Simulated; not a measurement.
C2H6Ca: results and run times by method

C2H6Ca has 9 atoms, and is taken here as neutral and with spin multiplicity 1. A run at the r²SCAN-D4/def2-SVP level (82 basis functions) needed 1.8 s, on 2 threads of an Arm Neoverse V1. Every run below took under ten seconds.

Neighbour distances: Ca–C 3.10 Å, C–C 1.32 Å, Ca–H 1.76 Å, C–H 1.08 to 1.09 Å. Single points, computed with an electronic-structure code. Hardware for each run: 2 threads of an Arm Neoverse V1.

Method     Basis                    Energy (hartree)  Wall time  Notes
r²SCAN-D4  def2-SVP (82 functions)  −757.05736        1.8 s      no search from other starts
HF         STO-3G (29 functions)    −748.07275        0.12 s

No cost ratio is given, since the runs differ in settings.

The r²SCAN-D4/def2-SVP run was launched with:
    dft run input.yaml --threads 2 --pin off --max-ram 4350MiB --events-out events.jsonl --progress --plain --runs-dir runs

Times are wall-clock times, each measured once on a shared host, where other jobs can slow it. The times of the program are those of a development build of December 2026. Unless noted, its times include a search for a lower state from other starts. Results belong to these settings; their convergence is not shown here.
